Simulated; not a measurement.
# The cost of calculations on C3H7BSi

C3H7BSi (SMILES B[SiH](C)C#C) has 12 atoms, and is taken here as neutral and with spin multiplicity 1. A run at the CCSD(T)/def2-TZVPP level (264 basis functions) finished in 2.3 min, on 4 threads of an Arm Neoverse V1. Every run below took under five minutes.

Neighbour distances include: Si–C 1.83 to 1.87 Å, B–Si 2.01 Å, C–C 1.21 Å, Si–H 1.50 Å. Single points, run with an electronic-structure code. Each one ran with 4 threads of an Arm Neoverse V1.

| Method | Basis | Energy (hartree) | Correlation energy (hartree) | HOMO–LUMO gap (eV) | Dipole (D) | Wall time | Notes |
| --- | --- | --- | --- | --- | --- | --- | --- |
| PBE-D4 | def2-TZVPP (264 functions) | −432.48559 | – | 3.11 | 0.73 | 2.6 s | also forces |
| r²SCAN-D4 | def2-TZVPP (264 functions) | −432.72258 | – | 3.70 | 0.72 | 4.8 s | also forces |
| B3LYP-D4 | def2-TZVPP (264 functions) | −432.89327 | – | 4.89 | 0.68 | 4.8 s | also forces |
| PBE0-D4 | def2-TZVPP (264 functions) | −432.53736 | – | 5.30 | – | 2.9 s |  |
| ωB97X-V | def2-TZVPP (264 functions) | −432.75682 | – | 9.85 | – | 8.0 s |  |
| B2PLYP | def2-TZVPP (264 functions) | −432.58734 | – | – | – | 5.5 s | 9 frozen orbitals |
| MP2 | def2-QZVPP (508 functions) | −432.03937 | −0.74079 | – | – | 24 s | 9 frozen orbitals |
| CCSD(T) | def2-TZVPP (264 functions) | −432.06423 | −0.78078 | – | – | 2.3 min | 9 frozen orbitals |

On like hardware and at like settings, r²SCAN-D4/def2-TZVPP took about 1.9 times as long as PBE-D4/def2-TZVPP, and B3LYP-D4/def2-TZVPP about 1.9 times. No ratio to PBE-D4/def2-TZVPP is drawn for the other higher levels, since the runs differ in settings.

The CCSD(T)/def2-TZVPP run was launched with `dft run in.yaml --threads 4 --pin off --events-out ev --progress --plain --max-ram 10444MiB`.

Each time is the wall time of a single run on a host shared with other jobs, which makes it rough. The times of the program are those of a development build of December 2026. Unless noted, its times include a search for a lower state from other starts. Results belong to these settings; their convergence is not shown here.
